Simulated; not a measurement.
# What PBE and r²SCAN cost for Li2PdF6

The system is a crystal of composition Li2PdF6. A run at the r²SCAN level (9 atoms, 6×6×6 k mesh) took 1.7 min, on 1 thread of an Intel Xeon 6975P-C (Granite Rapids). Every run below took under five minutes.

Cell: 9 atoms, space group P-3m1, edges of 5.884, 5.884 and 5.820 Å, angles of 90°, 90° and 120°, 19.39 Å³ per atom. Single points, computed with an electronic-structure code. Settings: a 6×6×6 k mesh; no spin polarisation. Hardware for each run: 1 thread of an Intel Xeon 6975P-C (Granite Rapids).

| Method | Basis | Gap (eV) | Pressure (GPa) | Largest force (eV/Å) | Wall time | Notes |
| --- | --- | --- | --- | --- | --- | --- |
| PBE | PAW, 420 eV | 2.17 | – | – | 8.0 s | started from an earlier run; also analysis of states |
| r²SCAN | PAW, 500 eV | 2.65 | −1.9 | 0.389 | 1.7 min | also forces, stress, bands on a path, DOS, Bader charges, populations and fields on a grid |

No ratio is drawn from the two times, since the runs differ in settings.

The r²SCAN run was launched with `dft run input.yaml --threads 1 --pin off --max-ram 2560MiB --backend cpu --events-out ev --progress --plain --runs-dir out`.

Each time is the wall time of a single run on a shared host, where other jobs can slow it. The times of the program are those of a development build of December 2026. Gaps are read on the k mesh, which can miss the band edges. The results hold for the settings shown, and need not be converged.
